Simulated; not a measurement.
# PbBiO2Br at 5 levels of theory: results, times and hardware

The system is a crystal of composition PbBiO2Br. A run at the HSE06 level (5 atoms, 6×6×6 k mesh) finished in 4.0 min, on 4 threads of an Arm Neoverse V2. Every run below took under five minutes.

Cell: 5 atoms, space group I4mm, edges of 7.029 Å, angles of 147.3°, 147.3° and 46.9°, 20.19 Å³ per atom. Single points with forces and stress, computed with an electronic-structure code. Settings: no spin polarisation.

| Method | Basis | k mesh | Gap (eV) | Pressure (GPa) | Largest force (eV/Å) | Wall time | Hardware | Notes |
| --- | --- | --- | --- | --- | --- | --- | --- | --- |
| PBE | PAW, 420 eV | 6×6×6 | 1.79 | 4.0 | 0.430 | 5.4 s | 4 threads, Intel Xeon at 2.5 GHz (Skylake/Cascade Lake) |  |
| r²SCAN | PAW, 500 eV | 10×10×10 | 2.18 | 1.2 | 0.011 | 16 s | 4 threads, Arm Neoverse V2 | also bands on a path |
| HSE06 | PAW, 420 eV | 6×6×6 | 2.65 | 0.6 | 0.248 | 4.0 min | 4 threads, Arm Neoverse V2 | also bands on a path |
| PBE0 | PAW, 420 eV | 6×6×6 | 3.32 | 0.6 | 0.251 | 3.9 min | 4 threads, Arm Neoverse V2 | also bands on a path |

No ratio to PBE is drawn for r²SCAN, HSE06 or PBE0, since the runs differ in hardware and settings. The gap is 0.86 eV wider with HSE06 than with PBE.

Starting cell: 5 atoms, space group I4mm, edges of 7.180 Å, angles of 147.6°, 147.6° and 46.5°, 21.21 Å³ per atom. Relaxations of cell and atoms, run with an electronic-structure code. Settings: no spin polarisation.

| Method | Basis | k mesh | Relaxed volume (Å³/atom) | Gap (eV) | Wall time | Hardware | Notes |
| --- | --- | --- | --- | --- | --- | --- | --- |
| PBE-D3(BJ) | PAW, 420 eV | 10×10×10 | 20.46 | 1.74 | 87 s | 2 threads, Intel Xeon 6975P-C (Granite Rapids) | also fields on a grid |
| r²SCAN | PAW, 500 eV | 8×8×8 | 20.69 | 2.23 | 1.9 min | 2 threads, Arm Neoverse V1 |  |

No ratio is drawn from the two times, since the runs differ in hardware and settings.

The HSE06 run was launched with `dft run input.yaml --threads 4 --pin off --max-ram 5529MiB --backend cpu --events-out ev --progress --plain --runs-dir out`.

Times are wall-clock times, each measured once on a host shared with other jobs, which makes it rough. The program was a development build of December 2026, and later builds may differ in speed. Gaps are read on the k mesh, which can miss the band edges. The results hold for the settings shown, and need not be converged.
